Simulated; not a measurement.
# What HF and r²SCAN cost for C2HBeLi

C2HBeLi has 5 atoms, and is taken here as neutral and with spin multiplicity 3, which need not be its ground state. A run at the r²SCAN-D4/def2-SVP level (51 basis functions) took 2.4 s, on 1 thread of an Arm Neoverse V2.

Neighbour distances include: C–C 1.21 Å, Be–C 1.77 Å, Li–C 2.21 to 2.30 Å, Li–Be 2.27 Å. Single points, run with an electronic-structure code. Settings: unrestricted. Hardware for each run: 1 thread of an Arm Neoverse V2.
- r²SCAN-D4 (def2-SVP, 51 functions; no search from other starts): 2.4 s; energy −98.73954 hartree
- HF (STO-3G, 21 functions): 0.12 s; energy −96.98859 hartree

No cost ratio is given, since the runs differ in settings. ⟨S²⟩ of the unrestricted determinant reaches 2.29, against 2.00 for a pure spin state.

The r²SCAN-D4/def2-SVP run was launched with `dft run input.yaml --threads 1 --pin off --max-ram 2610MiB --events-out events.jsonl --progress --plain --runs-dir runs`.

Each time is the wall time of a single run on a shared host, where other jobs can slow it. The times of the program are those of a development build of December 2026. Unless noted, its times include a search for a lower state from other starts. The results hold for the settings shown, and need not be converged.
